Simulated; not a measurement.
# The cost of calculations on Ta3InN4

The system is a crystal of composition Ta3InN4. A run at the r²SCAN level (16 atoms, 12×12×2 k mesh) finished in 2.7 min, on 1 thread of an Arm Neoverse N1. Every run below took under five minutes.

Cell: 16 atoms, space group P6_3/mmc, edges of 3.013, 3.013 and 25.754 Å, angles of 90°, 90° and 120°, 12.65 Å³ per atom. Single points with forces and stress, run with an electronic-structure code. Settings: no spin polarisation. Each one ran with 1 thread of an Arm Neoverse N1.

| Method | Basis | k mesh | Gap (eV) | Pressure (GPa) | Largest force (eV/Å) | Wall time |
| --- | --- | --- | --- | --- | --- | --- |
| PBE | PAW, 420 eV | 12×12×1 | none | 0.1 | 0.031 | 42 s |
| r²SCAN | PAW, 500 eV | 12×12×2 | none | −4.2 | 0.296 | 2.7 min |

No ratio is drawn from the two times, since the runs differ in settings.

The r²SCAN run was launched with `dft run input.yaml --threads 1 --pin off --max-ram 2560MiB --backend cpu --events-out ev --progress --plain --runs-dir out`.

Times are wall-clock times, each measured once on a shared host, where other jobs can slow it. The times of the program are those of a development build of December 2026. Results belong to these settings; their convergence is not shown here.
